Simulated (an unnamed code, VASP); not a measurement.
# Timings for CsTh3F13: PBE and r²SCAN

The system is a periodic cell of composition CsTh3F13. A run at the r²SCAN level (34 atoms, 3×3×3 k mesh) took 6.0 min in VASP, on one NVIDIA H100 GPU and 4 MPI ranks on an AMD EPYC 7R13 (Zen 3).

Cell: 34 atoms, space group Pmc2_1, edges of 8.183, 7.578 and 8.624 Å, angles of 90°, 15.73 Å³ per atom. Single point with forces, stress and field gradients, run with VASP 6.6.1. Settings: plane waves to 800 eV with PAW (Cs_sv, F, Th); a 3×3×3 k mesh; no spin polarisation. r²SCAN took 6.0 min on one NVIDIA H100 GPU and 4 MPI ranks on an AMD EPYC 7R13 (Zen 3). Result: gap 7.29 eV, pressure 0.0 GPa, largest force 0.092 eV/Å.

The time of r²SCAN includes a first step with PBE, which took 2.5 min. A busy host probably lengthened the run of r²SCAN.

Starting cell: 34 atoms, space group Pmc2_1, edges of 8.183, 7.578 and 8.624 Å, angles of 90°, 15.73 Å³ per atom. Relaxation of the atoms, run with the unnamed code. Further output: populations and field gradients. Settings: plane waves to 420 eV with PAW; a 3×3×3 k mesh; no spin polarisation. PBE result: gap 6.55 eV.

Each step of the r²SCAN run was launched with `mpirun -np 4 vasp_std > vasp.out`.

Times are wall-clock times, each measured once on a shared host, where other jobs can slow it. Other jobs may have used the GPU too. Gaps are read on the k mesh, which can miss the band edges. Results belong to these settings; their convergence is not shown here.
